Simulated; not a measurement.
# The cost of calculations on C4H11OPSi

C4H11OPSi (SMILES C=CCCO[SiH2]P) has 18 atoms, and is taken here as neutral and with spin multiplicity 1. A run at the r²SCAN-D4/def2-SVP level (161 basis functions) needed 3.6 s, on 4 threads of an Arm Neoverse V1. Every run below took under ten seconds.

Neighbour distances include: Si–P 2.25 Å, Si–O 1.62 Å, C–O 1.40 Å, C–C 1.32 to 1.53 Å. Single points, run with an electronic-structure code. Each run used 4 threads of an Arm Neoverse V1.

| Method | Basis | Energy (hartree) | Wall time | Notes |
| --- | --- | --- | --- | --- |
| r²SCAN-D4 | def2-SVP (161 functions) | −864.55018 | 3.6 s | no search from other starts |
| HF | STO-3G (54 functions) | −852.36432 | 0.51 s |  |

No ratio is drawn from the two times, since the runs differ in settings.

The r²SCAN-D4/def2-SVP run was launched with `dft run input.yaml --threads 4 --pin off --max-ram 7830MiB --events-out events.jsonl --progress --plain --runs-dir runs`.

Each time is the wall time of a single run on a shared host, where other jobs can slow it. The times of the program are those of a development build of December 2026. Unless noted, its times include a search for a lower state from other starts. The results hold for the settings shown, and need not be converged.
